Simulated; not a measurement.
# CSi6 at 9 levels of theory: results, times and hardware

CSi6 has 7 atoms, and is taken here with a charge of −1 and with spin multiplicity 2. A run at the CCSD(T)/def2-SVPD level (164 basis functions) took 85 s, on 4 threads of an Arm Neoverse V1, building on an earlier run. Every run below took under five minutes.

Neighbour distances: Si–Si 2.31 to 2.63 Å, Si–C 1.76 to 1.97 Å. Single points, computed with an electronic-structure code. Settings: unrestricted; no search from other starts. Each run used 4 threads of an Arm Neoverse V1.

| Method | Basis | Energy (hartree) | Correlation energy (hartree) | Wall time | Notes |
| --- | --- | --- | --- | --- | --- |
| PBE-D4 | def2-TZVPD (295 functions) | −1774.20439 | – | 12 s | started from an earlier run; also forces |
| revPBE-D4 | def2-TZVPD (295 functions) | −1774.78401 | – | 12 s | started from an earlier run |
| r²SCAN-D4 | def2-TZVPD (295 functions) | −1774.91198 | – | 28 s | started from an earlier run |
| HF | STO-3G (59 functions) | −1750.57160 | – | 0.90 s |  |
| LC-ωPBE | def2-TZVPD (295 functions) | −1774.39472 | – | 36 s | started from an earlier run |
| PBE0-D4 | def2-TZVPD (295 functions) | −1774.33066 | – | 29 s | started from an earlier run |
| PBE-QIDH | def2-TZVPD (295 functions) | −1773.76851 | – | 34 s | 31 frozen orbitals; started from an earlier run |
| MP2 | def2-TZVPD (295 functions) | −1772.20236 | −0.82719 | 24 s | 31 frozen orbitals; started from an earlier run |
| CCSD(T) | def2-SVPD (164 functions) | −1771.54569 | −0.80262 | 85 s | 31 frozen orbitals; started from an earlier run |

No ratio to PBE-D4/def2-TZVPD is drawn for the higher levels, since the runs differ in settings. The highest filled level lies above zero in at least one run, where the extra charge is then held only by the finite basis. ⟨S²⟩ of the unrestricted determinant reaches 1.69, against 0.75 for a pure spin state.

The CCSD(T)/def2-SVPD run was launched with `dft run in.yaml --threads 4 --pin off --events-out ev --progress --plain --max-ram 4787MiB`.

Times are wall-clock times, each measured once on a shared host, where other jobs can slow it. The program was a development build of December 2026, and later builds may differ in speed. The results hold for the settings shown, and need not be converged.
